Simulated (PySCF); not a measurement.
# C5H10N2Si at 2 levels of theory: results, times and hardware

C5H10N2Si (SMILES CC#C[SiH]1NCCN1) has 18 atoms, and is taken here as neutral and with spin multiplicity 1. A TDDFT calculation at the PBE0/def2-SVPD level (244 basis functions) needed 49 s in PySCF, on 1 thread of an Arm Neoverse V2. Every run below took under a minute.

Neighbour distances include: Si–N 1.72 Å, Si–C 1.85 Å, C–N 1.45 Å, C–C 1.20 to 1.53 Å. TDDFT calculations with polarisability, run with PySCF 2.14.0 (with in-house routines). Settings: density fitting. Hardware for each run: 1 thread of an Arm Neoverse V2.

| Method | Basis | Lowest singlet excitation (eV) | HOMO–LUMO gap (eV) | Wall time | Notes |
| --- | --- | --- | --- | --- | --- |
| LC-ωPBE | MINI (54 functions) | 6.50 | 11.59 | 9.6 s | 3 singlets and 2 triplets |
| PBE0 | def2-SVPD (244 functions) | 5.31 | 6.48 | 49 s | 6 singlets and 2 triplets |

No ratio is drawn from the two times, since the runs differ in settings.

Times are wall-clock times, each measured once on a host shared with other jobs, which makes it rough. Results belong to these settings; their convergence is not shown here.
